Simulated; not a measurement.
The cost of calculations on CoSi3

CoSi3 has 4 atoms, and is taken here with a charge of +1 and with spin multiplicity 1. A run at the PBE0-D4/def2-TZVP level (156 basis functions) took 3.2 s, on 4 threads of an Arm Neoverse V1, building on an earlier run. Every run below took under ten seconds.

Neighbour distances: Co–Si 2.15 to 2.42 Å, Si–Si 2.26 Å. Single points, computed with an electronic-structure code. Settings: def2-TZVP (156 functions); no search from other starts; started from an earlier run. Each run used 4 threads of an Arm Neoverse V1.

Method     Energy (hartree)  HOMO–LUMO gap (eV)  Wall time
PBE-D4     −2250.31483       0.38                1.6 s
r²SCAN-D4  −2250.84454       0.79                3.3 s
PBE0-D4    −2250.30853       2.76                3.2 s

No ratio to PBE-D4 is drawn for r²SCAN-D4 or PBE0-D4, because of a start from an earlier run.

The PBE0-D4 run was launched with:
    dft run in.yaml --threads 4 --pin off --events-out ev --progress --plain --max-ram 3916MiB

Each time is the wall time of a single run on a shared host, where other jobs can slow it. The times of the program are those of a development build of December 2026. Results belong to these settings; their convergence is not shown here.
